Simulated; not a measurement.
# C4H13NSi at 9 levels of theory: results, times and hardware

C4H13NSi has 19 atoms, and is taken here as neutral and with spin multiplicity 1. A run at the CCSD(T)/def2-SVP level (153 basis functions) finished in 52 s, on 4 threads of an Intel Xeon at 2.5 GHz, building on an earlier run. Every run below took under a minute.

Neighbour distances include: Si–N 1.76 Å, Si–C 1.89 to 1.90 Å, C–N 1.45 Å, N–H 1.02 Å. Single points, run with an electronic-structure code. Settings: no search from other starts. Hardware for each run: 4 threads of an Intel Xeon at 2.5 GHz.

| Method | Basis | Energy (hartree) | Correlation energy (hartree) | HOMO–LUMO gap (eV) | Dipole (D) | Wall time | Notes |
| --- | --- | --- | --- | --- | --- | --- | --- |
| PBE-D4 | def2-TZVP (270 functions) | −504.20182 | – | 5.04 | – | 6.0 s | started from an earlier run |
| r²SCAN-D4 | def2-TZVP (270 functions) | −504.48515 | – | 6.01 | 0.53 | 12 s | started from an earlier run; also forces |
| HF | STO-3G (47 functions) | −496.61026 | – | 20.50 | – | 0.81 s |  |
| LC-ωPBE | def2-TZVP (270 functions) | −504.42619 | – | 11.98 | – | 9.0 s | started from an earlier run |
| PBE0-D4 | def2-TZVP (270 functions) | −504.26657 | – | 7.18 | – | 10 s | started from an earlier run |
| ωB97M-V | def2-TZVP (270 functions) | −504.49313 | – | 10.89 | – | 21 s | started from an earlier run |
| MP2 | def2-TZVP (270 functions) | −503.58331 | −1.01845 | – | – | 12 s | 10 frozen orbitals; started from an earlier run |
| RPA@PBE | def2-TZVP (270 functions) | −504.22676 | −1.72342 | – | – | 16 s | 10 frozen orbitals; started from an earlier run |
| CCSD(T) | def2-SVP (153 functions) | −503.19058 | −0.96397 | – | – | 52 s | 10 frozen orbitals; started from an earlier run |

No ratio to PBE-D4/def2-TZVP is drawn for the higher levels, because of different settings or a start from an earlier run.

The CCSD(T)/def2-SVP run was launched with `dft run in.yaml --threads 4 --pin off --events-out ev --progress --plain --max-ram 4787MiB`.

Each time is the wall time of a single run on a host shared with other jobs, which makes it rough. The times of the program are those of a development build of December 2026. Results belong to these settings; their convergence is not shown here.
